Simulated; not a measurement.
# Timings for B4N3: PBE, PBE0 and more

B4N3 has 7 atoms, and is taken here with a charge of +1 and with spin multiplicity 1. A run at the PBE0-D4/def2-TZVP level (217 basis functions) took 1.0 s, on 4 threads of an AMD EPYC 9R45 (Zen 5). Every run below took under ten seconds.

Neighbour distances: B–N 1.35 to 1.39 Å, B–B 1.60 to 1.97 Å. Single points, computed with an electronic-structure code. Settings: def2-TZVP (217 functions); no search from other starts. Hardware for each run: 4 threads of an AMD EPYC 9R45 (Zen 5).
- PBE-D4 (started from an earlier run): 0.80 s; energy −263.15104 hartree, HOMO–LUMO gap 2.83 eV
- PBE0-D4: 1.0 s; energy −263.15058 hartree, HOMO–LUMO gap 4.82 eV
- ωB97M-V (started from an earlier run): 2.4 s; energy −263.40953 hartree, HOMO–LUMO gap 9.11 eV

No ratio to PBE-D4 is drawn for PBE0-D4 or ωB97M-V, because of different settings or a start from an earlier run.

The PBE0-D4 run was launched with `dft run in.yaml --threads 4 --pin off --events-out ev --progress --plain --max-ram 4787MiB`.

Each time is the wall time of a single run on a host shared with other jobs, which makes it rough. The times of the program are those of a development build of December 2026. The results hold for the settings shown, and need not be converged.
